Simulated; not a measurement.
SrBeBr4 at 2 levels of theory: results, times and hardware

The system is a periodic cell of composition SrBeBr4. A relaxation of cell and atoms at the r²SCAN+rVV10 level (6 atoms, 6×6×6 k mesh) finished in 1.9 min, on 2 threads of an Arm Neoverse V2.

Starting cell: 6 atoms, edges of 6.093 Å, angles of 102.3°, 113.1° and 113.2°, 28.69 Å³ per atom. Relaxation of cell and atoms, run with an electronic-structure code. Further output: fields on a grid. Settings: plane waves to 500 eV with PAW; a 6×6×6 k mesh; no spin polarisation. r²SCAN+rVV10 took 1.9 min on 2 threads of an Arm Neoverse V2. Result: relaxed volume 28.91 Å³/atom, gap 4.88 eV.

Starting cell: 6 atoms, space group I222, edges of 6.767 Å, angles of 128.6°, 122.7° and 80.5°, 32.76 Å³ per atom. Relaxation of cell and atoms, computed with an electronic-structure code. Settings: plane waves to 420 eV with PAW; a 6×6×6 k mesh; no spin polarisation. PBEsol took 2.5 min on 2 threads of an Arm Neoverse V2. Result: relaxed volume 28.69 Å³/atom, gap 4.09 eV.

The r²SCAN+rVV10 run was launched with:
    dft run input.yaml --threads 2 --pin off --max-ram 2211MiB --backend cpu --events-out ev --progress --plain --runs-dir out

Each time is the wall time of a single run on a host shared with other jobs, which makes it rough. The times of the program are those of a development build of December 2026. Gaps are read on the k mesh, which can miss the band edges. Results belong to these settings; their convergence is not shown here.
